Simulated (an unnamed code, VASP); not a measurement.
The cost of calculations on BaMgH4

The system is a crystal of composition BaMgH4. A relaxation of cell and atoms at the r²SCAN+rVV10 level (6 atoms, 6×6×6 k mesh) took 52 min in VASP, with 1 MPI rank on an Intel Xeon.

Starting cell: 6 atoms, space group R-3m, edges of 5.708 Å, angles of 42.3°, 12.72 Å³ per atom. Relaxation of cell and atoms, run with VASP 6.6.1. Settings: plane waves to 660 eV with PAW (Ba_sv, H, Mg); a 6×6×6 k mesh; no spin polarisation. r²SCAN+rVV10 took 52 min with 1 MPI rank on an Intel Xeon. Result: relaxed volume 13.27 Å³/atom, gap 1.57 eV.

The time of r²SCAN+rVV10 includes a first relaxation with PBE, which took 5.1 min.

Starting cell: 6 atoms, space group R-3m, edges of 6.615 Å, angles of 34.3°, 13.65 Å³ per atom. Relaxation of cell and atoms, run with the unnamed code. Settings: plane waves to 420 eV with PAW; a 6×6×6 k mesh; no spin polarisation; PBEsol. Result: relaxed volume 12.72 Å³/atom, gap 0.92 eV.

Each step of the r²SCAN+rVV10 run was launched with:
    mpirun -np 1 vasp_std > vasp.out

Times are wall-clock times, each measured once on a shared host, where other jobs can slow it. Gaps are read on the k mesh, which can miss the band edges. The results hold for the settings shown, and need not be converged.
